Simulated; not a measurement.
# How long does r²SCAN take for Li2HfWTe3?

The system is a crystal of composition Li2HfWTe3. A run at the r²SCAN level (7 atoms, 6×6×6 k mesh) needed 2.2 min, on 1 thread of an Arm Neoverse V1. Every run below took under five minutes.

Cell: 7 atoms, space group P31m, edges of 7.802, 7.802 and 5.082 Å, angles of 90°, 90° and 120°, 38.27 Å³ per atom. Single points with forces and stress, run with an electronic-structure code. Settings: a 6×6×6 k mesh; no spin polarisation. Each run used 1 thread of an Arm Neoverse V1.

| Method | Basis | Gap (eV) | Pressure (GPa) | Largest force (eV/Å) | Wall time | Notes |
| --- | --- | --- | --- | --- | --- | --- |
| PBE | PAW, 420 eV | none | 0.0 | 0.011 | 3.4 min | also DOS, populations and fields on a grid |
| r²SCAN | PAW, 500 eV | 0.06 | −0.4 | 0.235 | 2.2 min |  |

No cost ratio is given, since the runs differ in settings.

The r²SCAN run was launched with `dft run input.yaml --threads 1 --pin off --max-ram 2560MiB --backend cpu --events-out ev --progress --plain --runs-dir out`.

Each time is the wall time of a single run on a host shared with other jobs, which makes it rough. The times of the program are those of a development build of December 2026. Gaps are read on the k mesh, which can miss the band edges. Results belong to these settings; their convergence is not shown here.
